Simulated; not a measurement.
# The cost of calculations on CuNH3Cl

CuNH3Cl has 6 atoms, and is taken here as neutral and with spin multiplicity 3, which need not be its ground state. A run at the CCSD(T)/def2-TZVP level (131 basis functions) took 66 s, on 2 threads of an Intel Xeon 6975P-C (Granite Rapids). Every run below took under five minutes.

Neighbour distances: Cu–Cl 2.10 Å, Cu–N 1.96 Å, N–H 1.02 Å. Single points, run with an electronic-structure code. Settings: def2-TZVP (131 functions); unrestricted; no search from other starts. Each one ran with 4 threads of an Arm Neoverse V2.

| Method | Energy (hartree) | Wall time | Notes |
| --- | --- | --- | --- |
| PBE-D4 | −2156.76342 | 16 s | started from an earlier run |
| r²SCAN-D4 | −2157.18526 | 46 s | started from an earlier run |
| PBE0-D4 | −2156.79909 | 8.5 s |  |

No ratio to PBE-D4 is drawn for r²SCAN-D4 or PBE0-D4, because of different settings or a start from an earlier run.

Another geometry was used too. Neighbour distances: Cu–Cl 2.21 Å, Cu–N 2.05 Å, N–H 1.02 Å. Single point, computed with an electronic-structure code. Settings: def2-TZVP (131 functions); unrestricted. CCSD(T) (11 frozen orbitals) took 66 s on 2 threads of an Intel Xeon 6975P-C (Granite Rapids). Result: energy −2155.70422 hartree, correlation energy −0.98846 hartree.

The CCSD(T) run was launched with `dft run input.yaml --threads 2 --pin off --max-ram 5220MiB --events-out events.jsonl --progress --plain --runs-dir runs`.

Times are wall-clock times, each measured once on a host shared with other jobs, which makes it rough. The times of the program are those of a development build of December 2026. Unless noted, its times include a search for a lower state from other starts. The results hold for the settings shown, and need not be converged.
